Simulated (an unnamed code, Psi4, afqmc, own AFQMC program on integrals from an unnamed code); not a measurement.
# The cost of calculations on C2H8N2

C2H8N2 has 12 atoms, and is taken here with a charge of +1 and with spin multiplicity 2. A run at the CCSD(T)/def2-TZVPP level (236 basis functions) took 8.5 s in the unnamed code, on one NVIDIA H100 GPU and 1 thread of an AMD EPYC 7R13 (Zen 3).

Neighbour distances: N–N 1.44 Å, C–N 1.44 Å, N–H 1.02 Å, C–H 1.10 to 1.11 Å. The geometry need not be a minimum. Single points, computed with the unnamed code. Settings: unrestricted.

| Method | Basis | Energy (hartree) | Correlation energy (hartree) | Wall time | Hardware | Notes |
| --- | --- | --- | --- | --- | --- | --- |
| PBE | def2-TZVP (172 functions) | −190.02383 | – | 4.7 s | 1 thread, AMD EPYC 7R13 (Zen 3) |  |
| r²SCAN | def2-TZVP (172 functions) | −190.15421 | – | 9.0 s | 1 thread, AMD EPYC 7R13 (Zen 3) |  |
| B3LYP | def2-TZVP (172 functions) | −190.27071 | – | 6.5 s | 1 thread, AMD EPYC 7R13 (Zen 3) |  |
| PBE0 | def2-TZVP (172 functions) | −190.03844 | – | 6.0 s | 1 thread, AMD EPYC 7R13 (Zen 3) |  |
| ωB97M-V | def2-TZVP (172 functions) | −190.16220 | – | 20 s | 1 thread, AMD EPYC 7R13 (Zen 3) |  |
| B2PLYP | def2-TZVP (172 functions) | −190.08901 | – | 9.0 s | 1 thread, AMD EPYC 7R13 (Zen 3) | 4 frozen orbitals |
| MP2 | def2-QZVPP (468 functions) | −189.85503 | −0.79533 | 4.9 s | 1 × NVIDIA H100 + 1 thread, AMD EPYC 7R13 (Zen 3) | 4 frozen orbitals |
| CCSD(T) | def2-TZVPP (236 functions) | −189.87508 | −0.82440 | 8.5 s | 1 × NVIDIA H100 + 1 thread, AMD EPYC 7R13 (Zen 3) | 4 frozen orbitals |

No ratio to PBE/def2-TZVP is drawn for the higher levels, because of different hardware or settings or searches for a lower state.

The geometry is the same as above. Single point, computed with afqmc (an in-house AFQMC program). Settings: def2-TZVP (172 functions); unrestricted; 25 correlated electrons; integrals made beforehand. AFQMC/CISD (phaseless, with the CISD trial state; statistical error 0.80 millihartree). Result: energy −189.85211 hartree.

Another geometry was used too. Neighbour distances: N–N 1.41 Å, C–N 1.44 Å, N–H 1.01 to 1.02 Å, C–H 1.09 to 1.11 Å. Single points, run with Psi4 1.11. Settings: 6-31G* (72 functions); unrestricted.

| Method | Energy (hartree) | Correlation energy (hartree) | Notes |
| --- | --- | --- | --- |
| revPBE | −190.11030 | – |  |
| r²SCAN | −190.04551 | – | also forces |
| HF | −188.95394 | – |  |
| ωB97X-V | −190.10137 | – |  |
| DSD-PBEP86 | −189.72146 | – | 4 frozen orbitals; density fitting for correlation |
| MP2 | −189.50314 | −0.54921 | 4 frozen orbitals |

The CCSD(T)/def2-TZVPP run was launched with `dft run in.yaml --threads 1 --pin off --events-out ev --progress --plain --max-ram 16896MiB --backend cuda --devices 0, --max-vram 18GiB`.

Times are wall-clock times, each measured once on a host shared with other jobs, which makes it rough. Other jobs may have used the GPU too. The times of the unnamed code are those of a development build of December 2026. Unless noted, its times include a search for a lower state from other starts. Results belong to these settings; their convergence is not shown here.
